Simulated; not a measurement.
C2H14B6: results and run times by method

C2H14B6 has 22 atoms, and is taken here as neutral and with spin multiplicity 1. A run at the RPA@PBE/def2-TZVP level (332 basis functions) took 13 s, on 4 threads of an Arm Neoverse V2, building on an earlier run.

Neighbour distances include: C–C 1.53 Å, B–C 1.59 Å, B–B 1.66 to 1.82 Å, C–H 1.10 to 1.11 Å. Single points, run with an electronic-structure code. Settings: no search from other starts. Hardware for each run: 4 threads of an Arm Neoverse V2.

Method     Basis                        Energy (hartree)  Correlation energy (hartree)  HOMO–LUMO gap (eV)  Dipole (D)  Wall time  Notes
PBE-D4     def2-TZVP (332 functions)    −233.45769        –                             4.18                2.19        5.5 s      started from an earlier run; also forces
B97M-V     def2-TZVP (332 functions)    −233.90236        –                             4.64                –           18 s       started from an earlier run
r²SCAN-D4  def2-TZVP (332 functions)    −233.67047        –                             4.58                –           8.5 s      started from an earlier run
HF         aug-cc-pVDZ (310 functions)  −231.93545        –                             –                   –           3.4 s
LC-ωPBE    def2-TZVP (332 functions)    −233.65461        –                             10.76               –           5.5 s      started from an earlier run
PBE0-D4    def2-TZVP (332 functions)    −233.52175        –                             6.11                –           7.5 s      started from an earlier run
B2PLYP     def2-TZVP (332 functions)    −233.53989        –                             –                   –           12 s       8 frozen orbitals; started from an earlier run
MP2        def2-TZVP (332 functions)    −233.04504        −1.05265                      –                   –           7.5 s      8 frozen orbitals; started from an earlier run
RPA@PBE    def2-TZVP (332 functions)    −233.73999        −1.81428                      –                   –           13 s       8 frozen orbitals; started from an earlier run

No ratio to PBE-D4/def2-TZVP is drawn for the higher levels, since the runs differ in settings.

The RPA@PBE/def2-TZVP run was launched with:
    dft run in.yaml --threads 4 --pin off --events-out ev --progress --plain --max-ram 4787MiB

Times are wall-clock times, each measured once on a shared host, where other jobs can slow it. The times of the program are those of a development build of December 2026. Results belong to these settings; their convergence is not shown here.
